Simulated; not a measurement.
# The cost of calculations on C6H12Cl4Si4

C6H12Cl4Si4 (SMILES Cl[SiH]1C[Si]2(Cl)C[Si]3(Cl)CC1[Si](Cl)(C3)C2) has 26 atoms, and is taken here as neutral and with spin multiplicity 1. A run at the B2PLYP/def2-TZVP level (554 basis functions) took 15 s, on 8 threads of an Intel Xeon 6975P-C (Granite Rapids).

Neighbour distances include: Si–Cl 2.08 to 2.09 Å, Si–C 1.88 to 1.92 Å, C–C 1.57 Å, Si–H 1.49 Å. Single points, computed with an electronic-structure code. Settings: def2-TZVP (554 functions). Each one ran with 8 threads of an Intel Xeon 6975P-C (Granite Rapids).

| Method | Energy (hartree) | Wall time | Notes |
| --- | --- | --- | --- |
| PBE0-D4 | −3233.84696 | 14 s |  |
| B2PLYP | −3233.93116 | 15 s | 46 frozen orbitals; no search from other starts |

No ratio is drawn from the two times, since the runs differ in settings.

Another geometry was used too. Neighbour distances include: Si–Cl 2.03 to 2.04 Å, Si–C 1.90 to 1.92 Å, C–C 1.55 Å, Si–H 1.47 Å. Single point, run with an electronic-structure code. Settings: def2-SVP (288 functions); no search from other starts. r²SCAN-D4 took 2.5 s on 8 threads of an Intel Xeon 6975P-C (Granite Rapids). Result: energy −3233.52957 hartree, HOMO–LUMO gap 6.01 eV.

The B2PLYP/def2-TZVP run was launched with `dft run input.yaml --threads 8 --pin off --max-ram 27840MiB --events-out events.jsonl --progress --plain --runs-dir runs`.

Times are wall-clock times, each measured once on a shared host, where other jobs can slow it. The program was a development build of December 2026, and later builds may differ in speed. Unless noted, its times include a search for a lower state from other starts. Results belong to these settings; their convergence is not shown here.
